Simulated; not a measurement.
CHFGeSn: results and run times by method

CHFGeSn (SMILES [F][Ge]1=[Sn]=[CH]1) has 5 atoms, and is taken here as neutral and with spin multiplicity 3, which need not be its ground state. A run at the r²SCAN-D4/def2-SVP level (91 basis functions) needed 17 s, on 1 thread of an AMD EPYC (Zen 3). Every run below took under a minute.

Neighbour distances include: Sn–Ge 2.91 Å, Sn–C 2.14 Å, Ge–F 1.85 Å, Ge–C 2.01 Å. Single points, computed with an electronic-structure code. Settings: unrestricted. Each one ran with 1 thread of an AMD EPYC (Zen 3).

Method     Basis                    Energy (hartree)  Wall time  Notes
r²SCAN-D4  def2-SVP (91 functions)  −2429.42844       17 s       no search from other starts; core potential
HF         STO-3G (56 functions)    −8150.92915       26 s

No ratio is drawn from the two times, since the runs differ in settings.

The r²SCAN-D4/def2-SVP run was launched with:
    dft run input.yaml --threads 1 --pin off --max-ram 2610MiB --events-out events.jsonl --progress --plain --runs-dir runs

Each time is the wall time of a single run on a host shared with other jobs, which makes it rough. The times of the program are those of a development build of December 2026. Unless noted, its times include a search for a lower state from other starts. Results belong to these settings; their convergence is not shown here.
